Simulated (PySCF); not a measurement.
# How long does PBE0 take for C4H7F3S2?

C4H7F3S2 (SMILES CSCSCC(F)(F)F) has 16 atoms, and is taken here as neutral and with spin multiplicity 1. An NMR calculation at the PBE0/pcSseg-1 level (202 basis functions) needed 28 s in PySCF, on 1 thread of an AMD EPYC 7B13 (Zen 3). Every run below took under a minute.

Neighbour distances: C–S 1.81 to 1.83 Å, C–F 1.34 Å, C–C 1.51 Å, C–H 1.08 to 1.09 Å. NMR calculations, computed with PySCF 2.14.0 (with in-house routines). Settings: pcSseg-1 (202 functions); density fitting. Hardware for each run: 1 thread of an AMD EPYC 7B13 (Zen 3).

| Method | Mean C shielding (ppm) | Mean H shielding (ppm) | HOMO–LUMO gap (eV) | Wall time | Notes |
| --- | --- | --- | --- | --- | --- |
| PBE0 | 126.7 | 28.69 | 7.02 | 28 s | continuum solvent, benzene |
| ωB97X-D | 127.4 | 28.79 | 10.70 | 31 s | continuum solvent, chloroform |

No ratio is drawn from the two times, since the runs differ in settings.

Each time is the wall time of a single run on a shared host, where other jobs can slow it. The results hold for the settings shown, and need not be converged.
